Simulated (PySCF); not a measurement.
# C2H4ClFGaN at 5 levels of theory: results, times and hardware

C2H4ClFGaN (SMILES CC#[N+][GaH-]([F])[Cl]) has 10 atoms, and is taken here as neutral and with spin multiplicity 1. An NMR calculation at the B3LYP/pcSseg-1 level (153 basis functions) finished in 16 s in PySCF, on 1 thread of an Arm Neoverse V1. Every run below took under a minute.

Neighbour distances include: Ga–Cl 2.17 Å, Ga–F 1.77 Å, Ga–N 2.11 Å, C–N 1.15 Å. NMR calculations, run with PySCF 2.14.0 (with in-house routines). Settings: pcSseg-1 (153 functions); density fitting. Each run used 1 thread of an Arm Neoverse V1.

| Method | Mean C shielding (ppm) | Mean H shielding (ppm) | HOMO–LUMO gap (eV) | Wall time |
| --- | --- | --- | --- | --- |
| B97-D | 121.3 | 28.53 | 4.61 | 20 s |
| PBE | 120.9 | 28.32 | 4.55 | 21 s |
| B3LYP | 118.8 | 28.54 | 6.48 | 16 s |
| LC-ωPBE | 124.2 | 28.57 | 12.24 | 26 s |
| PBE0 | 122.8 | 28.43 | 7.04 | 15 s |

With matching settings and hardware, B3LYP took about 0.75 times as long as PBE. A ratio under one can come from fewer iterations or a quieter host. No ratio to PBE is drawn for LC-ωPBE or PBE0, because of possibly different loads on the hosts.

Times are wall-clock times, each measured once on a shared host, where other jobs can slow it. Results belong to these settings; their convergence is not shown here.
